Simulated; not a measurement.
# Timings for TlGeI3: PBE, HSE06 and more

The system is a crystal of composition TlGeI3. A run at the HSE06 level (5 atoms, 2×2×2 k mesh) took 16 s, on 4 threads of an Arm Neoverse V1. Every run below took under a minute.

Cell: 5 atoms, space group Pm-3m, edges of 5.867 Å, angles of 90°, 40.39 Å³ per atom. Single points with forces and stress, computed with an electronic-structure code. Settings: no spin polarisation.

| Method | Basis | k mesh | Gap (eV) | Pressure (GPa) | Wall time | Hardware | Notes |
| --- | --- | --- | --- | --- | --- | --- | --- |
| PBE | PAW, 420 eV | 4×4×4 | 0.38 | 0.6 | 6.5 s | 2 threads, Arm Neoverse N1 | also bands on a path |
| r²SCAN | PAW, 500 eV | 4×4×4 | 0.44 | 0.0 | 5.6 s | 4 threads, Arm Neoverse V1 | also fields on a grid |
| HSE06 | PAW, 420 eV | 2×2×2 | 0.86 | 1.9 | 16 s | 4 threads, Arm Neoverse V1 |  |

No ratio to PBE is drawn for r²SCAN or HSE06, since the runs differ in hardware and settings.

The HSE06 run was launched with `dft run input.yaml --threads 4 --pin off --max-ram 4608MiB --backend cpu --events-out ev --progress --plain --runs-dir out`.

Times are wall-clock times, each measured once on a host shared with other jobs, which makes it rough. The times of the program are those of a development build of December 2026. Gaps are read on the k mesh, which can miss the band edges. The results hold for the settings shown, and need not be converged.
